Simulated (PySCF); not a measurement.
# The cost of calculations on C4H11P2

C4H11P2 (SMILES C=CC[PH+](C)P) has 17 atoms, and is taken here with a charge of +1 and with spin multiplicity 1. An NMR calculation at the PBE0/pcSseg-1 level (171 basis functions) took 15 s in PySCF, on 1 thread of an Arm Neoverse V2.

Neighbour distances include: P–P 2.20 Å, C–P 1.80 to 1.82 Å, C–C 1.33 to 1.50 Å, P–H 1.41 to 1.43 Å. NMR calculations, computed with PySCF 2.14.0 (with in-house routines). Settings: pcSseg-1 (171 functions); density fitting. Each one ran with 1 thread of an Arm Neoverse V2.

| Method | Mean C shielding (ppm) | Mean H shielding (ppm) | HOMO–LUMO gap (eV) | Wall time | Notes |
| --- | --- | --- | --- | --- | --- |
| CAM-B3LYP | 105.3 | 27.49 | 8.87 | 26 s |  |
| PBE0 | 108.3 | 27.32 | 6.78 | 15 s | continuum solvent, chloroform |

No ratio is drawn from the two times, since the runs differ in settings.

Times are wall-clock times, each measured once on a shared host, where other jobs can slow it. The results hold for the settings shown, and need not be converged.
